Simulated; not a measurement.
# C4H12AuP: results and run times by method

C4H12AuP (SMILES [CH3][Au-][P+](C)(C)C) has 18 atoms, and is taken here as neutral and with spin multiplicity 1. A run at the B2PLYP/def2-TZVPP level took 8.7 s, on 8 threads of an AMD EPYC 7R43 (Zen 3). Every run below took under ten seconds.

Neighbour distances: Au–P 2.30 Å, Au–C 2.06 Å, C–P 1.82 Å, C–H 1.09 Å. Single points, computed with an electronic-structure code. Settings: def2-TZVPP; core potential. Each run used 8 threads of an AMD EPYC 7R43 (Zen 3).

| Method | Energy (hartree) | Wall time | Notes |
| --- | --- | --- | --- |
| LDA | −633.88944 | 1.8 s |  |
| PBE-D4 | −636.53943 | 2.8 s |  |
| r²SCAN-D4 | −636.81362 | 4.8 s |  |
| B3LYP-D4 | −636.97930 | 4.1 s |  |
| PBE0-D4 | −636.55309 | 4.0 s |  |
| ωB97M-V | −636.65253 | 9.4 s |  |
| B2PLYP | −636.45009 | 8.7 s | 9 frozen orbitals |

On like hardware and at like settings, r²SCAN-D4 took about 1.7 times as long as PBE-D4, ωB97M-V about 3.3 times and B2PLYP about 3.1 times.

The B2PLYP run was launched with `dft run input.yaml --threads 8 --pin off --max-ram 22528MiB --backend cpu --events-out ev --progress --plain --runs-dir out`.

Each time is the wall time of a single run on a shared host, where other jobs can slow it. The program was a development build of December 2026, and later builds may differ in speed. Unless noted, its times include a search for a lower state from other starts. Results belong to these settings; their convergence is not shown here.
